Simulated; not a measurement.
# InBGeH4O: results and run times by method

InBGeH4O has 8 atoms, and is taken here as neutral and with spin multiplicity 1. A run at the CCSD(T)/def2-SVP level (106 basis functions) finished in 14 s, on 2 threads of an Arm Neoverse V2. Every run below took under a minute.

Neighbour distances include: In–O 2.14 Å, B–Ge 2.11 Å, B–O 1.32 Å, Ge–H 1.55 to 1.58 Å. Single points, computed with an electronic-structure code. Settings: core potential. Each run used 2 threads of an Arm Neoverse V2.

| Method | Basis | Energy (hartree) | Correlation energy (hartree) | HOMO–LUMO gap (eV) | Dipole (D) | Wall time | Notes |
| --- | --- | --- | --- | --- | --- | --- | --- |
| PBE0 | def2-TZVPD (223 functions) | −2369.34727 | – | 4.43 | 3.15 | 11 s | also forces |
| MP2 | def2-TZVPP (216 functions) | −2367.43982 | −0.87301 | – | – | 6.0 s | 15 frozen orbitals |
| CCSD(T) | def2-SVP (106 functions) | −2366.80318 | −0.62579 | – | – | 14 s | 15 frozen orbitals |

No ratio to PBE0/def2-TZVPD is drawn for MP2/def2-TZVPP or CCSD(T)/def2-SVP, since the runs differ in settings.

Another geometry was used too. Neighbour distances include: In–O 2.05 Å, B–Ge 2.06 Å, B–O 1.30 Å, Ge–H 1.51 to 1.54 Å. Single point, computed with an electronic-structure code. Settings: def2-SVP (106 functions); no search from other starts; core potential. r²SCAN-D4 took 2.2 s on 2 threads of an Arm Neoverse V2. Result: energy −2369.34647 hartree.

The CCSD(T)/def2-SVP run was launched with `dft run input.yaml --threads 2 --pin off --max-ram 4350MiB --events-out events.jsonl --progress --plain --runs-dir runs`.

Each time is the wall time of a single run on a host shared with other jobs, which makes it rough. The times of the program are those of a development build of December 2026. Unless noted, its times include a search for a lower state from other starts. The results hold for the settings shown, and need not be converged.
